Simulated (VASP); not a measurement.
# The cost of calculations on Ni4Al4H

The system is a slab of composition Ni4Al4H. A run at the r²SCAN level (9 atoms, 10×7×1 k mesh) finished in 15 min in VASP, with 1 MPI rank on an Intel Xeon 6975P-C (Granite Rapids).

Cell: 9 atoms, edges of 2.863, 4.049 and 25.074 Å, angles of 90°. Single point with forces and stress, computed with VASP 6.6.1. Settings: plane waves to 520 eV with PAW (Al, H, Ni); a 10×7×1 k mesh; no spin polarisation. r²SCAN took 15 min with 1 MPI rank on an Intel Xeon 6975P-C (Granite Rapids). Result: no gap, largest force 0.746 eV/Å.

The forces show that the atoms are well away from equilibrium. The time of r²SCAN includes a first step with PBE, which took 3.5 min. A busy host probably lengthened the run of r²SCAN.

Another structure of this composition: 9 atoms, edges of 2.857, 4.041 and 25.062 Å, angles of 90°. Single point with forces and stress, computed with VASP 6.6.1. Settings: plane waves to 520 eV with PAW (Al, H, Ni); a 10×7×1 k mesh; no spin polarisation. PBE-D3(BJ) took 7.8 min with 1 MPI rank on an Intel Xeon. Result: no gap, largest force 0.550 eV/Å.

The forces show that the atoms are well away from equilibrium.

Each step of the r²SCAN run was launched with `mpirun -np 1 vasp_std > vasp.out`.

Each time is the wall time of a single run on a shared host, where other jobs can slow it. The results hold for the settings shown, and need not be converged.
